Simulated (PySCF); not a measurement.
The cost of calculations on C7H13F

C7H13F (SMILES CC1(F)CCCCC1) has 21 atoms, and is taken here as neutral and with spin multiplicity 1. A run at the LC-ωPBE/6-311+G** level (254 basis functions) took 52 s in PySCF, on 1 thread of an AMD EPYC 7R43 (Zen 3). Every run below took under a minute.

Neighbour distances: C–F 1.40 Å, C–C 1.51 to 1.53 Å, C–H 1.10 to 1.11 Å. Single points, computed with PySCF 2.14.0 (with in-house routines). Settings: density fitting. Each run used 1 thread of an AMD EPYC 7R43 (Zen 3).

Method        Basis                        Energy (hartree)  HOMO–LUMO gap (eV)  Dipole (D)  Wall time
LC-ωPBE       6-311+G** (254 functions)    −374.32255        12.70               1.88        52 s
ωB97X-D3(BJ)  ma-def2-SVP (209 functions)  −374.35469        12.41               1.87        19 s

No ratio is drawn from the two times, since the runs differ in settings.

Times are wall-clock times, each measured once on a shared host, where other jobs can slow it. The results hold for the settings shown, and need not be converged.
